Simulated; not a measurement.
# The cost of calculations on MoHOF5

MoHOF5 has 8 atoms, and is taken here with a charge of −1 and with spin multiplicity 2. A run at the PBE0-D4/def2-TZVPD level (289 basis functions) needed 39 s, on 4 threads of an Arm Neoverse V1. Every run below took under five minutes.

Neighbour distances: Mo–F 1.83 to 1.85 Å, Mo–O 1.83 Å, O–H 0.97 Å. Single points, run with an electronic-structure code. Settings: def2-TZVPD (289 functions); unrestricted; no search from other starts; core potential. Each one ran with 4 threads of an Arm Neoverse V1.
- PBE-D4 (started from an earlier run): 20 s; energy −643.33931 hartree
- B97M-V (started from an earlier run): 87 s; energy −643.64679 hartree
- PBE0-D4: 39 s; energy −643.26723 hartree

No ratio to PBE-D4 is drawn for B97M-V or PBE0-D4, because of different settings or a start from an earlier run. The highest filled level lies above zero in at least one run, where the extra charge is then held only by the finite basis.

The PBE0-D4 run was launched with `dft run in.yaml --threads 4 --pin off --events-out ev --progress --plain --max-ram 4787MiB`.

Times are wall-clock times, each measured once on a shared host, where other jobs can slow it. The program was a development build of December 2026, and later builds may differ in speed. The results hold for the settings shown, and need not be converged.
